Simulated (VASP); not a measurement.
# What LDA and r²SCAN cost for CrTl2F6

The system is a crystal of composition CrTl2F6. A run at the r²SCAN level (9 atoms, 8×8×8 k mesh) finished in 10 min in VASP, with 1 MPI rank on an Intel Xeon.

Cell: 9 atoms, space group Fm-3m, edges of 5.968 Å, angles of 60°, 16.70 Å³ per atom. Single point with forces, stress, populations and fields on a grid, computed with VASP 6.6.1. Settings: plane waves to 600 eV with PAW (Cr_pv, F, Tl_d); a 5×5×5 k mesh; spin-polarised. LDA+U (U = 2 eV on Cr) took 4.2 min with 1 MPI rank on an Intel Xeon (Emerald Rapids). Result: no gap, pressure −8.0 GPa, largest force 1.248 eV/Å, net moment 2.01 μB.

The forces show that the atoms are well away from equilibrium.

Another cell: 9 atoms, space group Fm-3m, edges of 5.589 Å, angles of 60°, 13.72 Å³ per atom. Single point with forces and stress, computed with VASP 6.6.1. Settings: plane waves to 660 eV with PAW (Cr_pv, F, Tl_d); an 8×8×8 k mesh; no spin polarisation. r²SCAN took 10 min with 1 MPI rank on an Intel Xeon. Result: no gap, pressure 51.4 GPa, largest force 10.867 eV/Å.

The forces show that the atoms are well away from equilibrium. The time of r²SCAN includes a first step with PBE, which took 2.9 min.

Each step of the r²SCAN run was launched with `mpirun -np 1 vasp_std > vasp.out`.

Times are wall-clock times, each measured once on a shared host, where other jobs can slow it. The results hold for the settings shown, and need not be converged.
